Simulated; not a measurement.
# Ta4NiO11: results and run times by method

The system is a periodic cell of composition Ta4NiO11. A run at the B3LYP level (16 atoms, 2×2×2 k mesh) needed 82 s, on 8 threads of an Arm Neoverse V2.

Cell: 16 atoms, space group P1, edges of 5.293, 5.336 and 7.911 Å, angles of 90.3°, 93.7° and 90.5°, 13.93 Å³ per atom. Single points with forces and stress, run with an electronic-structure code. Settings: spin-polarised.

| Method | Basis | k mesh | Gap (eV) | Pressure (GPa) | Largest force (eV/Å) | Net moment (μB) | Wall time | Hardware | Notes |
| --- | --- | --- | --- | --- | --- | --- | --- | --- | --- |
| PBE | PAW, 420 eV | 5×5×4 | 1.32 | 0.0 | 0.010 | 2.00 | 1.9 min | 8 threads, Arm Neoverse V1 | also bands on a path |
| RPBE | PAW, 420 eV | 5×5×4 | 1.42 | 3.6 | 0.123 | 2.00 | 2.0 min | 8 threads, Arm Neoverse V1 | also bands on a path |
| r²SCAN | PAW, 500 eV | 5×5×4 | 2.64 | −4.9 | 0.296 | 2.00 | 3.9 min | 8 threads, Arm Neoverse V1 | also bands on a path |
| B3LYP | PAW, 420 eV | 2×2×2 | 4.57 | −1.0 | 0.273 | 2.00 | 82 s | 8 threads, Arm Neoverse V2 |  |
| HSE06 | PAW, 420 eV | 2×2×2 | 4.42 | −5.5 | 0.499 | 2.00 | 1.7 min | 8 threads, Arm Neoverse V2 |  |
| PBE0 | PAW, 420 eV | 2×2×2 | 5.19 | −5.5 | 0.498 | 2.00 | 1.9 min | 8 threads, Arm Neoverse V1 | also fields on a grid |

No ratio to PBE is drawn for the higher levels, since the runs differ in hardware or settings.

The starting cell is the same as above. Relaxations of cell and atoms, computed with an electronic-structure code. Settings: a 4×4×3 k mesh; spin-polarised. Each run used 8 threads of an Arm Neoverse V1.

| Method | Basis | Relaxed volume (Å³/atom) | Gap (eV) | Net moment (μB) | Wall time | Notes |
| --- | --- | --- | --- | --- | --- | --- |
| revPBE | PAW, 420 eV | 14.15 | 1.49 | 2.00 | 12 min |  |
| r²SCAN | PAW, 500 eV | 13.47 | 2.64 | 2.00 | 9.9 min | also fields on a grid |

No cost ratio is given, since the runs differ in settings.

The B3LYP run was launched with `dft run input.yaml --threads 8 --pin off --max-ram 20480MiB --backend cpu --events-out ev --progress --plain --runs-dir out`.

Each time is the wall time of a single run on a shared host, where other jobs can slow it. The times of the program are those of a development build of December 2026. With spin, its times can include a search for a lower state. Gaps are read on the k mesh, which can miss the band edges. Some runs may not have reached the lowest state. The results hold for the settings shown, and need not be converged.
